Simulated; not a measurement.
How long does PBE0 take for Tl2H?

Tl2H has 3 atoms, and is taken here as neutral and with spin multiplicity 2. A run at the PBE0-D4/def2-TZVP level (106 basis functions) needed 22 s, on 4 threads of an Arm Neoverse V1.

Neighbour distances: Tl–H 2.13 Å. Single points, run with an electronic-structure code. Settings: def2-TZVP (106 functions); unrestricted; core potential. Hardware for each run: 4 threads of an Arm Neoverse V1.

Method     Energy (hartree)  Wall time  Notes
PBE-D4     −345.70059        5.5 s      no search from other starts; started from an earlier run
r²SCAN-D4  −345.78088        7.5 s      no search from other starts; started from an earlier run
PBE0-D4    −345.61917        22 s

No ratio to PBE-D4 is drawn for r²SCAN-D4 or PBE0-D4, because of different settings or a start from an earlier run.

The PBE0-D4 run was launched with:
    dft run in.yaml --threads 4 --pin off --events-out ev --progress --plain --max-ram 3916MiB

Times are wall-clock times, each measured once on a host shared with other jobs, which makes it rough. The times of the program are those of a development build of December 2026. Unless noted, its times include a search for a lower state from other starts. Results belong to these settings; their convergence is not shown here.
